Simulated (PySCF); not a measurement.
# How long does PBE0 take for C3H7FGe?

C3H7FGe (SMILES F[CH]1C[CH2][GeH2]1) has 12 atoms, and is taken here as neutral and with spin multiplicity 1. A TDDFT calculation at the PBE0/def2-SVPD level (177 basis functions) finished in 20 s in PySCF, on 1 thread of an Arm Neoverse V2. Every run below took under a minute.

Neighbour distances include: Ge–C 1.99 to 2.01 Å, C–F 1.38 Å, C–C 1.53 to 1.54 Å, Ge–H 1.50 to 1.51 Å. TDDFT calculation with polarisability, run with PySCF 2.14.0 (with in-house routines). Settings: def2-SVPD (177 functions); density fitting. PBE0 (6 singlets and 2 triplets) took 20 s on 1 thread of an Arm Neoverse V2. Result: lowest singlet excitation 6.53 eV, HOMO–LUMO gap 7.65 eV.

Neighbour distances include: Ge–C 1.99 to 2.01 Å, C–F 1.38 Å, C–C 1.53 to 1.54 Å, Ge–H 1.50 to 1.51 Å. Single point, run with PySCF 2.14.0 (with in-house routines). Settings: def2-SVP (123 functions); density fitting; continuum solvent, benzene. B3LYP took 6.0 s on 1 thread of an Arm Neoverse V1. Result: energy −2294.95462 hartree, HOMO–LUMO gap 7.46 eV, dipole 1.89 D.

Each time is the wall time of a single run on a host shared with other jobs, which makes it rough. The results hold for the settings shown, and need not be converged.
